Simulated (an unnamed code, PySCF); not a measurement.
# C4H8AlFO: results and run times by method

C4H8AlFO has 15 atoms, and is taken here as neutral and with spin multiplicity 1. A run at the CCSD(T)/def2-SVP level (142 basis functions) finished in 27 s in the unnamed code, on 4 threads of an Arm Neoverse V1.

Neighbour distances include: Al–F 1.68 Å, Al–O 2.03 Å, Al–C 1.98 to 2.42 Å, C–O 1.43 to 1.44 Å. Single points, run with the unnamed code. Hardware for each run: 4 threads of an Arm Neoverse V1.
- MP2 (def2-TZVPP, 340 functions; 11 frozen orbitals): 8.7 s; energy −573.78297 hartree, correlation energy −1.23357 hartree
- CCSD(T) (def2-SVP, 142 functions; 11 frozen orbitals): 27 s; energy −573.14693 hartree, correlation energy −1.07095 hartree

No ratio is drawn from the two times, since the runs differ in settings.

Another geometry was used too. Neighbour distances include: Al–F 1.65 Å, Al–O 1.92 Å, Al–C 2.03 to 2.38 Å, C–O 1.41 to 1.43 Å. NMR calculation with field gradients, computed with PySCF 2.14.0 (with in-house routines). Settings: pcSseg-1 (166 functions); density fitting; PBE0. Result: mean C shielding 91.3 ppm, mean H shielding 28.16 ppm, HOMO–LUMO gap 7.23 eV.

Neighbour distances include: Al–F 1.65 Å, Al–O 1.92 Å, Al–C 2.03 to 2.38 Å, C–O 1.41 to 1.43 Å. Single point, computed with the unnamed code. Settings: def2-SVP (142 functions); no search from other starts. r²SCAN-D4 took 1.9 s on 4 threads of an Arm Neoverse V1. Result: energy −574.25161 hartree.

The CCSD(T)/def2-SVP run was launched with `dft run input.yaml --threads 4 --pin off --max-ram 7830MiB --events-out events.jsonl --progress --plain --runs-dir runs`.

Each time is the wall time of a single run on a shared host, where other jobs can slow it. The unnamed code was a development build of December 2026, and later builds may differ in speed. Unless noted, its times include a search for a lower state from other starts. The results hold for the settings shown, and need not be converged.
